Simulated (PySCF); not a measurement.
# C4H8Cl2O2Si: results and run times by method

C4H8Cl2O2Si (SMILES ClC(Cl)[SiH]1OCCCO1) has 17 atoms, and is taken here as neutral and with spin multiplicity 1. A TDDFT calculation at the B3LYP/def2-SVPD level (268 basis functions) finished in 2.1 min in PySCF, on 1 thread of an Arm Neoverse N1.

Neighbour distances include: C–Cl 1.77 Å, Si–O 1.62 Å, Si–C 1.90 Å, C–O 1.41 Å. NMR calculation with field gradients and fields on a grid, run with PySCF 2.14.0 (with in-house routines). Settings: pcSseg-1 (214 functions); density fitting. PBE0 took 86 s on 1 thread of an Arm Neoverse N1. Result: mean C shielding 127.5 ppm, mean H shielding 27.89 ppm, HOMO–LUMO gap 8.13 eV.

Another geometry was used too. Neighbour distances include: C–Cl 1.78 Å, Si–O 1.66 Å, Si–C 1.89 Å, C–O 1.41 Å. TDDFT calculation with polarisability, computed with PySCF 2.14.0 (with in-house routines). Settings: def2-SVPD (268 functions); density fitting; continuum solvent, acetonitrile. B3LYP (6 singlets) took 2.1 min on 1 thread of an Arm Neoverse N1. Result: lowest singlet excitation 6.06 eV, HOMO–LUMO gap 7.08 eV.

Times are wall-clock times, each measured once on a host shared with other jobs, which makes it rough. The results hold for the settings shown, and need not be converged.
